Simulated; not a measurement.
# The cost of calculations on BaReH9

The system is a periodic cell of composition BaReH9. A run at the r²SCAN level (22 atoms, 6×3×6 k mesh) took 1.7 min, on 1 thread of an Arm Neoverse V1. Every run below took under five minutes.

Cell: 22 atoms, space group P2_1/m, edges of 5.197, 9.516 and 5.230 Å, angles of 90°, 115.8° and 90°, 10.58 Å³ per atom. Single points with forces, stress, populations and field gradients, computed with an electronic-structure code. Settings: a 6×3×6 k mesh; no spin polarisation. Hardware for each run: 1 thread of an Arm Neoverse V1.

| Method | Basis | Gap (eV) | Pressure (GPa) | Largest force (eV/Å) | Wall time | Notes |
| --- | --- | --- | --- | --- | --- | --- |
| PBE | PAW, 420 eV | 3.76 | −0.3 | 0.098 | 49 s | also fields on a grid |
| r²SCAN | PAW, 500 eV | 4.17 | −1.9 | 0.291 | 1.7 min |  |

No cost ratio is given, since the runs differ in settings.

The r²SCAN run was launched with `dft run input.yaml --threads 1 --pin off --max-ram 2560MiB --backend cpu --events-out ev --progress --plain --runs-dir out`.

Times are wall-clock times, each measured once on a host shared with other jobs, which makes it rough. The times of the program are those of a development build of December 2026. Gaps are read on the k mesh, which can miss the band edges. Results belong to these settings; their convergence is not shown here.
